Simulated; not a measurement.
C4H6F2: results and run times by method

C4H6F2 (SMILES CC1(F)CC1F) has 12 atoms, and is taken here as neutral and with spin multiplicity 1. A run at the CCSD(T)/def2-TZVPP level (270 basis functions) needed 5.3 min, on 4 threads of an Arm Neoverse V1.

Neighbour distances: C–F 1.36 to 1.37 Å, C–C 1.48 to 1.50 Å, C–H 1.08 to 1.09 Å. Single points, run with an electronic-structure code. Each run used 4 threads of an Arm Neoverse V1.

Method     Basis                       Energy (hartree)  Correlation energy (hartree)  HOMO–LUMO gap (eV)  Dipole (D)  Wall time  Notes
PBE-D4     def2-TZVPP (270 functions)  −355.43814        –                             6.83                0.96        2.8 s      also forces
r²SCAN-D4  def2-TZVPP (270 functions)  −355.65441        –                             7.60                1.01        5.5 s      also forces
B3LYP-D4   def2-TZVPP (270 functions)  −355.84553        –                             8.89                1.03        5.5 s      also forces
PBE0-D4    def2-TZVPP (270 functions)  −355.45812        –                             9.39                –           3.1 s
ωB97X-V    def2-TZVPP (270 functions)  −355.72255        –                             13.83               –           8.5 s
B2PLYP     def2-TZVPP (270 functions)  −355.57567        –                             –                   –           6.5 s      6 frozen orbitals
MP2        def2-QZVPP (522 functions)  −355.21246        −1.25286                      –                   –           29 s       6 frozen orbitals
CCSD(T)    def2-TZVPP (270 functions)  −355.18339        −1.23932                      –                   –           5.3 min    6 frozen orbitals

With matching settings and hardware, r²SCAN-D4/def2-TZVPP took about 2.0 times as long as PBE-D4/def2-TZVPP, and B3LYP-D4/def2-TZVPP about 2.0 times. No ratio to PBE-D4/def2-TZVPP is drawn for the other higher levels, since the runs differ in settings.

The CCSD(T)/def2-TZVPP run was launched with:
    dft run in.yaml --threads 4 --pin off --events-out ev --progress --plain --max-ram 10444MiB

Each time is the wall time of a single run on a host shared with other jobs, which makes it rough. The times of the program are those of a development build of December 2026. Unless noted, its times include a search for a lower state from other starts. Results belong to these settings; their convergence is not shown here.
